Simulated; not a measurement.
# The cost of calculations on C2H10N3Y

C2H10N3Y has 16 atoms, and is taken here as neutral and with spin multiplicity 1. A run at the r²SCAN-D4/def2-SVP level (151 basis functions) finished in 4.5 s, on 2 threads of an Arm Neoverse V2. Every run below took under ten seconds.

Neighbour distances include: Y–N 2.16 to 2.70 Å, Y–C 2.37 to 3.27 Å, N–N 1.44 Å, C–N 1.45 Å. Single points, computed with an electronic-structure code. Each one ran with 2 threads of an Arm Neoverse V2.
- r²SCAN-D4 (def2-SVP, 151 functions; no search from other starts; core potential): 4.5 s; energy −284.49329 hartree, HOMO–LUMO gap 2.80 eV
- HF (STO-3G, 62 functions): 0.58 s; energy −3539.35829 hartree

No ratio is drawn from the two times, since the runs differ in settings.

The r²SCAN-D4/def2-SVP run was launched with `dft run input.yaml --threads 2 --pin off --max-ram 6090MiB --events-out events.jsonl --progress --plain --runs-dir runs`.

Times are wall-clock times, each measured once on a shared host, where other jobs can slow it. The times of the program are those of a development build of December 2026. Unless noted, its times include a search for a lower state from other starts. Results belong to these settings; their convergence is not shown here.
